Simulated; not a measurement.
# The cost of calculations on CH7B3FN3O

CH7B3FN3O (SMILES CON1BNBNB1F) has 16 atoms, and is taken here as neutral and with spin multiplicity 1. A run at the CCSD(T)/def2-SVP level (161 basis functions) needed 4.5 min, on 2 threads of an AMD EPYC (Zen 3).

Neighbour distances include: N–O 1.41 Å, C–O 1.42 Å, B–F 1.35 Å, B–N 1.43 to 1.44 Å. Single points, run with an electronic-structure code. Each one ran with 2 threads of an AMD EPYC (Zen 3).

| Method | Basis | Energy (hartree) | Correlation energy (hartree) | Wall time | Notes |
| --- | --- | --- | --- | --- | --- |
| MP2 | def2-TZVPP (377 functions) | −455.62728 | −1.54834 | 57 s | 9 frozen orbitals |
| CCSD(T) | def2-SVP (161 functions) | −454.88740 | −1.33537 | 4.5 min | 9 frozen orbitals |

No ratio is drawn from the two times, since the runs differ in settings.

Another geometry was used too. Neighbour distances include: N–O 1.42 Å, C–O 1.41 Å, B–F 1.34 Å, B–N 1.41 to 1.42 Å. Single point, run with an electronic-structure code. Settings: def2-SVP (161 functions); no search from other starts. r²SCAN-D4 took 8.1 s on 2 threads of an AMD EPYC (Zen 3). Result: energy −455.85157 hartree, HOMO–LUMO gap 6.08 eV.

The CCSD(T)/def2-SVP run was launched with `dft run input.yaml --threads 2 --pin off --max-ram 5220MiB --events-out events.jsonl --progress --plain --runs-dir runs`.

Times are wall-clock times, each measured once on a host shared with other jobs, which makes it rough. The times of the program are those of a development build of December 2026. Unless noted, its times include a search for a lower state from other starts. The results hold for the settings shown, and need not be converged.
